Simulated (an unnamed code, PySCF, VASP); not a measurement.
# What PBE cost for C2H2

The system is C2H2 in a periodic box. A run at the G₀W₀@PBE0 level (4 atoms, 1×1×1 k mesh) finished in PySCF, on 2 threads of an Intel Xeon at 2.7 GHz, building on an earlier run.

Cell: 4 atoms, edges of 12.705, 13.205 and 13.705 Å, angles of 90°. Single points, computed with the unnamed code. Settings: a 1×1×1 k mesh; no spin polarisation. Hardware for each run: one NVIDIA H100 GPU and 2 threads of an AMD EPYC 7R13 (Zen 3).

| Method | Basis | Gap (eV) | Largest force (eV/Å) | Wall time | Notes |
| --- | --- | --- | --- | --- | --- |
| PBE | PAW, 420 eV | 6.74 | 0.005 | 20 s | also forces |
| revPBE-D3(BJ) | PAW, 420 eV | 6.72 | 0.256 | 13 s | also forces |
| r²SCAN | PAW, 500 eV | 7.32 | 0.615 | 22 s | also forces |
| HSE06-D3(BJ) | PAW, 420 eV | 7.74 | – | 25 s |  |

No ratio to PBE is drawn for r²SCAN or HSE06-D3(BJ), since the runs differ in settings. The gap is 1.00 eV wider with HSE06-D3(BJ) than with PBE.

Another structure of this composition: 4 atoms, edges of 10.000, 13.000 and 11.000 Å, angles of 90°. Single points, computed with PySCF 2.14.0. Settings: Gaussian basis pob-tzvp-rev2 (all-electron); a 1×1×1 k mesh; no spin polarisation; integrals read from an earlier run. Each run used 2 threads of an Intel Xeon at 2.7 GHz.

| Method | Gap (eV) | Correlation energy (eV/atom) | Notes |
| --- | --- | --- | --- |
| RPA@PBE | – | −2.926 | 2 frozen bands |
| G₀W₀@PBE0 | 15.63 | – | 2 frozen bands |

The 15.63 eV of G₀W₀@PBE0 is a quasiparticle gap; its starting point has 9.80 eV.

Cell: 4 atoms, edges of 12.705, 13.205 and 13.705 Å, angles of 90°. Single points with forces and stress, run with VASP 6.6.1. Settings: a 1×1×1 k mesh; no spin polarisation.

| Method | Basis | Gap (eV) | Largest force (eV/Å) | Hardware | Notes |
| --- | --- | --- | --- | --- | --- |
| PBE | PAW (C, H), 520 eV | 6.74 | 0.111 | 1 MPI rank, Intel Xeon (Emerald Rapids) | also fields on a grid |
| r²SCAN | PAW (C, H), 580 eV | 7.34 | 0.447 | 1 MPI rank, Intel Xeon (Emerald Rapids) |  |
| HSE06-D3(BJ) | PAW (C, H), 520 eV | 7.73 | 0.738 | 1 MPI rank, AMD EPYC 7R13 (Zen 3) |  |

The gap is 0.99 eV wider with HSE06-D3(BJ) than with PBE.

The starting cell is the same as just above. Relaxations of the atoms, computed with the unnamed code. Settings: a 1×1×1 k mesh; no spin polarisation. Each run used one NVIDIA H100 GPU and 2 threads of an AMD EPYC 7R13 (Zen 3).

| Method | Basis | Gap (eV) | Wall time |
| --- | --- | --- | --- |
| LDA | PAW, 420 eV | 6.79 | 16 s |
| r²SCAN+rVV10 | PAW, 500 eV | 7.37 | 39 s |

No cost ratio is given, since the runs differ in settings.

The G₀W₀@PBE0 run was launched with `OMP_NUM_THREADS=2 python -u run.py > log`.

Each time is the wall time of a single run on a host shared with other jobs, which makes it rough. Other jobs may have used the GPU too. The unnamed code was a development build of December 2026, and later builds may differ in speed. Gaps lie between the cell's highest filled and lowest empty level on the k mesh. Results belong to these settings; their convergence is not shown here.
